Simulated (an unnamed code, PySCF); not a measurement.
# C3H3N: results and run times by method

C3H3N (SMILES C=CC#N) has 7 atoms, and is taken here as neutral and with spin multiplicity 3, which need not be its ground state. A run at the B3LYP-D4/def2-TZVP level (142 basis functions) finished in 90 s in PySCF, on 4 threads of an Intel Xeon Platinum 8375C (Ice Lake).

Neighbour distances: C–N 1.15 Å, C–C 1.33 to 1.43 Å, C–H 1.08 Å. Single point, run with PySCF 2.14.0. Settings: def2-TZVP (142 functions); unrestricted; density fitting. B3LYP-D4 took 90 s on 4 threads of an Intel Xeon Platinum 8375C (Ice Lake). Result: energy −170.76823 hartree, dipole 3.52 D.

Another geometry was used too. Neighbour distances: C–N 1.15 Å, C–C 1.33 to 1.41 Å, C–H 1.08 Å. Single point, run with the unnamed code. Settings: def2-SVP (71 functions); unrestricted; no search from other starts. r²SCAN-D4 result: energy −170.46247 hartree.

The B3LYP-D4/def2-TZVP run was launched with `python input.py`.

Times are wall-clock times, each measured once on a host shared with other jobs, which makes it rough. The unnamed code was a development build of December 2026. Results belong to these settings; their convergence is not shown here.
